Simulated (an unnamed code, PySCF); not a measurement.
# C6H7N: results and run times by method

C6H7N (SMILES Nc1ccccc1) has 14 atoms, and is taken here as neutral and with spin multiplicity 1. A run at the MP2/cc-pVTZ-DK level (301 basis functions) took 6.8 s in the unnamed code, on 4 threads of an Arm Neoverse V2.

Neighbour distances: C–N 1.39 Å, C–C 1.39 to 1.40 Å, N–H 1.01 Å, C–H 1.08 Å. Single points, computed with the unnamed code. Hardware for each run: 4 threads of an Arm Neoverse V2.

| Method | Basis | Energy (hartree) | Dipole (D) | Wall time | Notes |
| --- | --- | --- | --- | --- | --- |
| LDA | def2-TZVPD (322 functions) | −285.11937 | 1.71 | 2.9 s | also forces |
| PBE | def2-TZVPD (322 functions) | −287.34239 | 1.68 | 5.1 s | also forces |
| r²SCAN | def2-TZVPD (322 functions) | −287.54529 | 1.68 | 10 s | also forces |
| HF | def2-TZVPD (322 functions) | −285.83988 | 1.47 | 7.2 s | also forces |
| B3LYP | def2-TZVPD (322 functions) | −287.72044 | 1.59 | 8.1 s | also forces |
| PBE0 | def2-TZVPD (322 functions) | −287.36895 | 1.61 | 8.6 s | also forces |
| ωB97M-V | def2-TZVPD (322 functions) | −287.59205 | 1.54 | 23 s | also forces |
| PBE-QIDH | def2-TZVPP (308 functions) | −287.32204 | – | 11 s |  |
| MP2 | cc-pVTZ-DK (301 functions) | −287.11096 | – | 6.8 s | scalar-relativistic |
| CCSD(T) | cc-pVDZ (126 functions) | −286.79462 | – | 18 s |  |

At the same numerical settings on the same kind of machine, r²SCAN/def2-TZVPD took about 2.0 times as long as PBE/def2-TZVPD, and ωB97M-V/def2-TZVPD about 4.4 times. No ratio to PBE/def2-TZVPD is drawn for PBE-QIDH/def2-TZVPP, MP2/cc-pVTZ-DK or CCSD(T)/cc-pVDZ, since the runs differ in settings.

Another geometry was used too. Neighbour distances: C–N 1.39 Å, C–C 1.38 to 1.40 Å, N–H 1.01 Å, C–H 1.08 to 1.09 Å. NMR calculations, run with PySCF 2.14.0 (with in-house routines). Settings: pcSseg-2 (350 functions); density fitting. Hardware for each run: 2 threads of an Intel Xeon at 2.5 GHz.

| Method | Mean C shielding (ppm) | Mean H shielding (ppm) | HOMO–LUMO gap (eV) |
| --- | --- | --- | --- |
| KT3 | 60.5 | 25.82 | 4.05 |
| B97-2 | 54.1 | 25.65 | 5.60 |

The MP2/cc-pVTZ-DK run was launched with `dft run input.yaml --threads 4 --pin off --max-ram 11264MiB --backend cpu --events-out ev --progress --plain --runs-dir out`.

Times are wall-clock times, each measured once on a shared host, where other jobs can slow it. The unnamed code was a development build of December 2026, and later builds may differ in speed. Unless noted, its times include a search for a lower state from other starts. The results hold for the settings shown, and need not be converged.
